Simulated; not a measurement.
BAsH6S at 12 levels of theory: results, times and hardware

BAsH6S has 9 atoms, and is taken here as neutral and with spin multiplicity 1. A run at the CCSD(T)/def2-TZVPP level (205 basis functions) took 63 s, on 4 threads of an Arm Neoverse V1. Every run below took under five minutes.

Neighbour distances include: B–As 2.14 Å, B–S 2.05 Å, As–H 1.52 Å, S–H 1.34 to 1.56 Å. The geometry comes from a search for a transition state. Single points, run with an electronic-structure code. Each run used 4 threads of an Arm Neoverse V1.

Method     Basis                       Energy (hartree)  Correlation energy (hartree)  HOMO–LUMO gap (eV)  Wall time  Notes
LDA        def2-TZVPP (205 functions)  −2657.51307       –                             –                   0.95 s
PBE-D4     def2-TZVPP (205 functions)  −2661.95295       –                             –                   1.6 s
B97M-V     def2-TZVPP (205 functions)  −2661.99857       –                             –                   7.5 s
r²SCAN-D4  def2-TZVPP (205 functions)  −2662.44985       –                             –                   3.6 s
HF         STO-3G (38 functions)       −2630.22702       –                             –                   0.15 s
B3LYP-D4   def2-TZVPP (205 functions)  −2662.58277       –                             –                   2.3 s
PBE0-D4    def2-TZVPP (205 functions)  −2662.05717       –                             6.40                2.4 s
ωB97M-V    def2-TZVPP (205 functions)  −2662.31262       –                             –                   7.5 s
B2PLYP     def2-TZVPP (205 functions)  −2661.96148       –                             –                   4.2 s      15 frozen orbitals
MP2        def2-QZVPP (396 functions)  −2660.83343       −0.92237                      –                   16 s       15 frozen orbitals
RPA@PBE    def2-TZVPP (205 functions)  −2660.84157       −1.03684                      –                   3.7 s      15 frozen orbitals
CCSD(T)    def2-TZVPP (205 functions)  −2660.53655       −0.68347                      –                   63 s       15 frozen orbitals

On like hardware and at like settings, B2PLYP/def2-TZVPP took about 2.6 times as long as PBE-D4/def2-TZVPP, RPA@PBE/def2-TZVPP about 2.3 times and CCSD(T)/def2-TZVPP about 39 times. No ratio to PBE-D4/def2-TZVPP is drawn for MP2/def2-QZVPP, since the runs differ in settings.

The CCSD(T)/def2-TZVPP run was launched with:
    dft run in.yaml --threads 4 --pin off --events-out ev --progress --plain --max-ram 9574MiB

Each time is the wall time of a single run on a shared host, where other jobs can slow it. The program was a development build of December 2026, and later builds may differ in speed. Unless noted, its times include a search for a lower state from other starts. Results belong to these settings; their convergence is not shown here.
